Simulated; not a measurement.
# CH8NSi2 at 2 levels of theory: results, times and hardware

CH8NSi2 (SMILES [NH2+]=[SiH]C[SiH3]) has 12 atoms, and is taken here with a charge of +1 and with spin multiplicity 1. A run at the r²SCAN-D4/def2-SVP level (104 basis functions) took 2.0 s, on 2 threads of an Arm Neoverse V1.

Neighbour distances include: Si–N 1.68 Å, Si–C 1.85 to 1.97 Å, Si–H 1.45 to 1.46 Å, N–H 1.01 Å. Single points, run with an electronic-structure code. Hardware for each run: 2 threads of an Arm Neoverse V1.

| Method | Basis | Energy (hartree) | Wall time | Notes |
| --- | --- | --- | --- | --- |
| r²SCAN-D4 | def2-SVP (104 functions) | −676.04764 | 2.0 s | no search from other starts |
| HF | STO-3G (36 functions) | −666.87784 | 0.14 s |  |

No cost ratio is given, since the runs differ in settings.

The r²SCAN-D4/def2-SVP run was launched with `dft run input.yaml --threads 2 --pin off --max-ram 4350MiB --events-out events.jsonl --progress --plain --runs-dir runs`.

Each time is the wall time of a single run on a shared host, where other jobs can slow it. The program was a development build of December 2026, and later builds may differ in speed. Unless noted, its times include a search for a lower state from other starts. Results belong to these settings; their convergence is not shown here.
